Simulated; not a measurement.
How long does RPA@PBE take for Pd3Au?

Pd3Au has 4 atoms, and is taken here as neutral and with spin multiplicity 2. A run at the RPA@PBE/def2-TZVP level (160 basis functions) needed 17 s, on 2 threads of an AMD EPYC 7R13 (Zen 3), building on an earlier run. Every run below took under five minutes.

Neighbour distances: Pd–Au 2.74 Å, Pd–Pd 2.64 Å. Single points, run with an electronic-structure code. Settings: def2-TZVP (160 functions); unrestricted; no search from other starts; core potential; started from an earlier run. Each run used 2 threads of an AMD EPYC 7R13 (Zen 3).

Method        Energy (hartree)  Correlation energy (hartree)  Wall time  Notes
PBE-D4        −519.65484        –                             8.5 s
revPBE-D4     −519.82775        –                             6.5 s
r²SCAN-D4     −519.72196        –                             15 s
CAM-B3LYP-D4  −519.33527        –                             32 s
r²SCANh-D4    −519.62933        –                             17 s
ωB97M-V       −519.18408        –                             2.4 min
MP2           −517.80676        −1.87574                      66 s       no frozen orbitals
RPA@PBE       −518.31565        −2.52599                      17 s       no frozen orbitals

No ratio to PBE-D4 is drawn for the higher levels, because of a start from an earlier run. ⟨S²⟩ of the unrestricted determinant reaches 1.44, against 0.75 for a pure spin state.

The RPA@PBE run was launched with:
    dft run in.yaml --threads 2 --pin off --events-out ev --progress --plain --max-ram 4352MiB

Each time is the wall time of a single run on a shared host, where other jobs can slow it. The program was a development build of December 2026, and later builds may differ in speed. Results belong to these settings; their convergence is not shown here.
